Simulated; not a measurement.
# How long does CCSD(T) take for C5H6Cl?

C5H6Cl (SMILES Cl[C+]1C=CCC1) has 12 atoms, and is taken here with a charge of +1 and with spin multiplicity 1. A run at the CCSD(T)/def2-SVP level (118 basis functions) needed 24 s, on 2 threads of an Intel Xeon at 2.7 GHz.

Neighbour distances: C–Cl 1.66 Å, C–C 1.38 to 1.53 Å, C–H 1.09 to 1.11 Å. Single points, computed with an electronic-structure code. Hardware for each run: 2 threads of an Intel Xeon at 2.7 GHz.

| Method | Basis | Energy (hartree) | Correlation energy (hartree) | HOMO–LUMO gap (eV) | Wall time | Notes |
| --- | --- | --- | --- | --- | --- | --- |
| PBE0 | def2-SVPD (175 functions) | −653.38849 | – | 5.30 | 9.9 s | also forces |
| MP2 | def2-TZVPP (281 functions) | −653.10442 | −0.96590 | – | 16 s | 10 frozen orbitals |
| CCSD(T) | def2-SVP (118 functions) | −652.63065 | −0.86612 | – | 24 s | 10 frozen orbitals |

No ratio to PBE0/def2-SVPD is drawn for MP2/def2-TZVPP or CCSD(T)/def2-SVP, since the runs differ in settings.

Another geometry was used too. Neighbour distances: C–Cl 1.65 Å, C–C 1.37 to 1.53 Å, C–H 1.08 to 1.09 Å. Single point, computed with an electronic-structure code. Settings: def2-SVP (118 functions); no search from other starts. r²SCAN-D4 took 2.7 s on 2 threads of an Intel Xeon at 2.7 GHz. Result: energy −653.60982 hartree.

The CCSD(T)/def2-SVP run was launched with `dft run input.yaml --threads 2 --pin off --max-ram 4350MiB --events-out events.jsonl --progress --plain --runs-dir runs`.

Each time is the wall time of a single run on a host shared with other jobs, which makes it rough. The times of the program are those of a development build of December 2026. Unless noted, its times include a search for a lower state from other starts. Results belong to these settings; their convergence is not shown here.
